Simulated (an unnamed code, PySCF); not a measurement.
What BLYP and CCSD(T) cost for C3H6CuN

C3H6CuN has 11 atoms, and is taken here as neutral and with spin multiplicity 1. A run at the CCSD(T)/def2-SVP level (117 basis functions) finished in 10 s in the unnamed code, on 4 threads of an Arm Neoverse V1, building on an earlier run.

Neighbour distances: Cu–C 1.82 to 1.92 Å, C–N 1.18 to 1.41 Å, C–H 1.10 to 1.11 Å. Single points, computed with the unnamed code. Settings: no search from other starts; started from an earlier run. Hardware for each run: 4 threads of an Arm Neoverse V1.

Method     Basis                      Energy (hartree)  Correlation energy (hartree)  HOMO–LUMO gap (eV)  Wall time  Notes
BLYP-D4    def2-TZVP (205 functions)  −1813.30091       –                             3.00                2.2 s
revPBE-D4  def2-TZVP (205 functions)  −1813.13156       –                             3.00                1.9 s
r²SCAN-D4  def2-TZVP (205 functions)  −1813.13849       –                             3.27                3.9 s
B3LYP-D4   def2-TZVP (205 functions)  −1813.31703       –                             4.49                2.8 s
PBE0-D4    def2-TZVP (205 functions)  −1812.79230       –                             4.89                2.9 s
MP2        def2-TZVP (205 functions)  −1811.65651       −1.16967                      –                   2.5 s      13 frozen orbitals
CCSD(T)    def2-SVP (117 functions)   −1811.02331       −0.95750                      –                   10 s       13 frozen orbitals

No ratio to BLYP-D4/def2-TZVP is drawn for the higher levels, because of different settings or a start from an earlier run.

Another geometry was used too. Neighbour distances: Cu–C 1.80 to 1.99 Å, C–N 1.17 to 1.39 Å, C–H 1.09 to 1.10 Å. Single points with forces, computed with PySCF 2.14.0. Settings: 6-31G* (102 functions). Each one ran with 1 thread of an Intel Xeon at 2.7 GHz.

Method  Energy (hartree)  HOMO–LUMO gap (eV)  Dipole (D)
BP86    −1813.13414       2.81                6.28
B3LYP   −1812.92341       4.62                6.93

The CCSD(T)/def2-SVP run was launched with:
    dft run in.yaml --threads 4 --pin off --events-out ev --progress --plain --max-ram 4787MiB

Each time is the wall time of a single run on a shared host, where other jobs can slow it. The unnamed code was a development build of December 2026, and later builds may differ in speed. The results hold for the settings shown, and need not be converged.
